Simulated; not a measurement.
# What PBE and CCSD(T) cost for CH4GeO

CH4GeO has 7 atoms, and is taken here as neutral and with spin multiplicity 1. A run at the CCSD(T)/def2-TZVPP level (166 basis functions) took 38 s, on 2 threads of an Arm Neoverse V2. Every run below took under a minute.

Neighbour distances include: Ge–C 1.82 Å, C–O 1.35 Å, Ge–H 1.53 Å, O–H 0.96 Å. Single points, computed with an electronic-structure code. Settings: def2-TZVPP (166 functions). Each one ran with 2 threads of an Arm Neoverse V2.
- PBE-D4: 1.5 s; energy −2192.26905 hartree
- r²SCAN-D4: 3.1 s; energy −2192.64096 hartree
- B3LYP-D4: 2.0 s; energy −2192.76786 hartree
- PBE0-D4: 2.1 s; energy −2192.31968 hartree, HOMO–LUMO gap 4.40 eV
- ωB97M-V: 6.5 s; energy −2192.54060 hartree
- CCSD(T) (11 frozen orbitals): 38 s; energy −2191.09663 hartree, correlation energy −0.71583 hartree

At the same numerical settings on the same kind of machine, r²SCAN-D4 took about 2.1 times as long as PBE-D4, ωB97M-V about 4.3 times and CCSD(T) about 25 times.

The CCSD(T) run was launched with `dft run in.yaml --threads 2 --pin off --events-out ev --progress --plain --max-ram 4352MiB`.

Times are wall-clock times, each measured once on a shared host, where other jobs can slow it. The times of the program are those of a development build of December 2026. Unless noted, its times include a search for a lower state from other starts. Results belong to these settings; their convergence is not shown here.
